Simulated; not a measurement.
# Zr3Ru at 2 levels of theory: results, times and hardware

The system is a crystal of composition Zr3Ru. A relaxation of cell and atoms at the r²SCAN level (4 atoms, 4×4×4 k mesh) needed 73 s, on 1 thread of an Intel Xeon at 2.5 GHz (Skylake/Cascade Lake). Every run below took under five minutes.

Starting cell: 4 atoms, space group Pm-3m, edges of 3.921 Å, angles of 90°, 15.08 Å³ per atom. Relaxations of cell and atoms, run with an electronic-structure code. Settings: a 4×4×4 k mesh; no spin polarisation.

| Method | Basis | Relaxed volume (Å³/atom) | Gap (eV) | Wall time | Hardware |
| --- | --- | --- | --- | --- | --- |
| PBE | PAW, 420 eV | 20.16 | none | 13 s | 1 thread, Intel Xeon Platinum 8488C (Sapphire Rapids) |
| r²SCAN | PAW, 500 eV | 20.01 | none | 73 s | 1 thread, Intel Xeon at 2.5 GHz (Skylake/Cascade Lake) |

No ratio is drawn from the two times, since the runs differ in hardware and settings. A busy host probably lengthened the run of r²SCAN.

The r²SCAN run was launched with `dft run input.yaml --threads 1 --pin off --max-ram 2560MiB --backend cpu --events-out ev --progress --plain --runs-dir out`.

Each time is the wall time of a single run on a shared host, where other jobs can slow it. The times of the program are those of a development build of December 2026. The results hold for the settings shown, and need not be converged.
